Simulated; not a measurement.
Timings for BBr: PBE, CCSD(T) and more

BBr has 2 atoms, and is taken here as neutral and with spin multiplicity 5, which need not be its ground state. A run at the CCSD(T)/def2-QZVPP level (146 basis functions) finished in 30 s, on 1 thread of an Arm Neoverse V1. Every run below took under a minute.

Neighbour distances: B–Br 1.85 Å. Single points, computed with an electronic-structure code. Settings: def2-QZVPP (146 functions). Each run used 1 thread of an Arm Neoverse V1.

Method   Energy (hartree)  Correlation energy (hartree)  Wall time  Notes
BLYP     −2598.73574       –                             4.9 s      unrestricted
PBE      −2598.30126       –                             4.8 s      unrestricted
B97M-V   −2598.26656       –                             16 s       unrestricted
r²SCAN   −2598.70405       –                             12 s       unrestricted
HF       −2596.89035       –                             3.7 s      unrestricted
B3LYP    −2598.74991       –                             4.6 s      unrestricted
PBE0     −2598.39638       –                             4.1 s      unrestricted
ωB97M-V  −2598.55850       –                             14 s       unrestricted
B2PLYP   −2598.27811       –                             8.0 s      15 frozen orbitals; unrestricted
CCSD(T)  −2597.11497       −0.23094                      30 s       15 frozen orbitals; restricted open-shell

No ratio to PBE is drawn for the higher levels, because of different settings or searches for a lower state.

The CCSD(T) run was launched with:
    dft run in.yaml --threads 1 --pin off --events-out ev --progress --plain --max-ram 2393MiB

Each time is the wall time of a single run on a shared host, where other jobs can slow it. The program was a development build of December 2026, and later builds may differ in speed. Unless noted, its times include a search for a lower state from other starts. Results belong to these settings; their convergence is not shown here.
